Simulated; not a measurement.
# What PBE and CCSD(T) cost for CH3BrCl

CH3BrCl (SMILES CCl.[Br-]) has 6 atoms, and is taken here with a charge of −1 and with spin multiplicity 1. A run at the CCSD(T)/def2-TZVPPD level (196 basis functions) needed 18 s, on 4 threads of an AMD EPYC 9R45 (Zen 5). Every run below took under a minute.

Neighbour distances: C–Cl 1.81 Å, C–H 1.08 Å. No bond of normal length joins Br and CH3Cl, which come within 3.15 Å. Single points, run with an electronic-structure code. Hardware for each run: 4 threads of an AMD EPYC 9R45 (Zen 5).

| Method | Basis | Energy (hartree) | Correlation energy (hartree) | HOMO–LUMO gap (eV) | Wall time | Notes |
| --- | --- | --- | --- | --- | --- | --- |
| BLYP-D4 | def2-TZVPPD (196 functions) | −3074.39784 | – | – | 0.65 s |  |
| PBE-D4 | def2-TZVPPD (196 functions) | −3073.76055 | – | – | 0.60 s |  |
| B97M-V | def2-TZVPPD (196 functions) | −3073.80875 | – | – | 1.9 s |  |
| r²SCAN-D4 | def2-TZVPPD (196 functions) | −3074.31995 | – | – | 1.1 s |  |
| HF | STO-3G (35 functions) | −3038.27029 | – | – | 0.10 s |  |
| B3LYP-D4 | def2-TZVPPD (196 functions) | −3074.45046 | – | – | 0.85 s |  |
| PBE0-D4 | def2-TZVPPD (196 functions) | −3073.89378 | – | 4.65 | 0.80 s |  |
| ωB97M-V | def2-TZVPPD (196 functions) | −3074.19730 | – | – | 2.0 s |  |
| B2PLYP | def2-TZVPPD (196 functions) | −3073.84072 | – | – | 1.4 s | 15 frozen orbitals |
| MP2 | def2-QZVPPD (339 functions) | −3072.71598 | −1.01301 | – | 4.0 s | 15 frozen orbitals |
| CCSD(T) | def2-TZVPPD (196 functions) | −3072.36619 | −0.72596 | – | 18 s | 15 frozen orbitals |

On like hardware and at like settings, ωB97M-V/def2-TZVPPD took about 1.1 times as long as B97M-V/def2-TZVPPD, B2PLYP/def2-TZVPPD about 0.76 times and CCSD(T)/def2-TZVPPD about 9.5 times. A ratio under one can come from fewer iterations or a quieter host. No ratio to B97M-V/def2-TZVPPD is drawn for B3LYP-D4/def2-TZVPPD, PBE0-D4/def2-TZVPPD or MP2/def2-QZVPPD, because of different settings or a very short run.

The CCSD(T)/def2-TZVPPD run was launched with `dft run in.yaml --threads 4 --pin off --events-out ev --progress --plain --max-ram 9574MiB`.

Each time is the wall time of a single run on a shared host, where other jobs can slow it. The program was a development build of December 2026, and later builds may differ in speed. Unless noted, its times include a search for a lower state from other starts. The results hold for the settings shown, and need not be converged.
